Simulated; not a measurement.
# C2H6AlBrO: results and run times by method

C2H6AlBrO (SMILES [CH3][Al]([Br])[CH2]O) has 11 atoms, and is taken here as neutral and with spin multiplicity 1. A run at the CCSD(T)/def2-SVP level (122 basis functions) took 11 s, on 2 threads of an Intel Xeon 6975P-C (Granite Rapids). Every run below took under a minute.

Neighbour distances include: Al–Br 2.29 Å, Al–C 1.96 to 1.99 Å, C–O 1.44 Å, O–H 0.97 Å. Single points, run with an electronic-structure code. Hardware for each run: 2 threads of an Intel Xeon 6975P-C (Granite Rapids).

| Method | Basis | Energy (hartree) | Correlation energy (hartree) | Wall time | Notes |
| --- | --- | --- | --- | --- | --- |
| MP2 | def2-TZVPP (267 functions) | −2969.50332 | −0.94224 | 6.0 s | 17 frozen orbitals |
| CCSD(T) | def2-SVP (122 functions) | −2968.80421 | −0.82536 | 11 s | 17 frozen orbitals |

No cost ratio is given, since the runs differ in settings.

The CCSD(T)/def2-SVP run was launched with `dft run input.yaml --threads 2 --pin off --max-ram 5220MiB --events-out events.jsonl --progress --plain --runs-dir runs`.

Times are wall-clock times, each measured once on a shared host, where other jobs can slow it. The program was a development build of December 2026, and later builds may differ in speed. Unless noted, its times include a search for a lower state from other starts. The results hold for the settings shown, and need not be converged.
